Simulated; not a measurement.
# The cost of calculations on C3H9ClO3Ti

C3H9ClO3Ti has 17 atoms, and is taken here as neutral and with spin multiplicity 1. A run at the ωB97M-V/def2-TZVPP level (418 basis functions) took 14 s, on 8 threads of an Intel Xeon 6975P-C (Granite Rapids). Every run below took under five minutes.

Neighbour distances include: Ti–Cl 2.15 Å, Ti–O 1.70 to 1.71 Å, Ti–C 2.90 to 2.91 Å, C–O 1.39 Å. Single point with forces, run with an electronic-structure code. Settings: def2-TZVPP (418 functions). ωB97M-V took 14 s on 8 threads of an Intel Xeon 6975P-C (Granite Rapids). Result: energy −1655.20597 hartree, dipole 4.62 D.

Neighbour distances at the start include: Ti–Cl 2.35 Å, Ti–O 1.91 to 1.99 Å, Ti–C 2.63 to 2.74 Å, C–O 1.39 to 1.45 Å. Geometry optimisation, run with an electronic-structure code. Settings: def2-SVP (178 functions). PBE-D4 took 86 s on one NVIDIA H100 GPU and 4 threads of an AMD EPYC 7R13 (Zen 3). Result: energy −1653.99604 hartree, dipole 4.07 D.

The ωB97M-V/def2-TZVPP run was launched with `dft run input.yaml --threads 8 --pin off --max-ram 18432MiB --backend cpu --events-out ev --progress --plain --runs-dir out`.

Each time is the wall time of a single run on a shared host, where other jobs can slow it. Other jobs may have used the GPU too. The program was a development build of December 2026, and later builds may differ in speed. Unless noted, its times include a search for a lower state from other starts. Results belong to these settings; their convergence is not shown here.
